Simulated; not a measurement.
# How long does r²SCAN take for CuBSiF2?

CuBSiF2 has 5 atoms, and is taken here as neutral and with spin multiplicity 1. A run at the r²SCAN-D4/def2-SVP level (91 basis functions) finished in 2.7 s, on 1 thread of an Intel Xeon 6975P-C (Granite Rapids). Every run below took under ten seconds.

Neighbour distances: Cu–F 1.71 Å, Cu–B 1.97 Å, Si–F 1.61 Å, B–Si 1.81 Å. Single points, run with an electronic-structure code. Hardware for each run: 1 thread of an Intel Xeon 6975P-C (Granite Rapids).

| Method | Basis | Energy (hartree) | Wall time | Notes |
| --- | --- | --- | --- | --- |
| r²SCAN-D4 | def2-SVP (91 functions) | −2153.78507 | 2.7 s | no search from other starts |
| HF | STO-3G (42 functions) | −2126.14556 | 2.3 s |  |

No cost ratio is given, since the runs differ in settings.

The r²SCAN-D4/def2-SVP run was launched with `dft run input.yaml --threads 1 --pin off --max-ram 2610MiB --events-out events.jsonl --progress --plain --runs-dir runs`.

Times are wall-clock times, each measured once on a host shared with other jobs, which makes it rough. The times of the program are those of a development build of December 2026. Unless noted, its times include a search for a lower state from other starts. The results hold for the settings shown, and need not be converged.
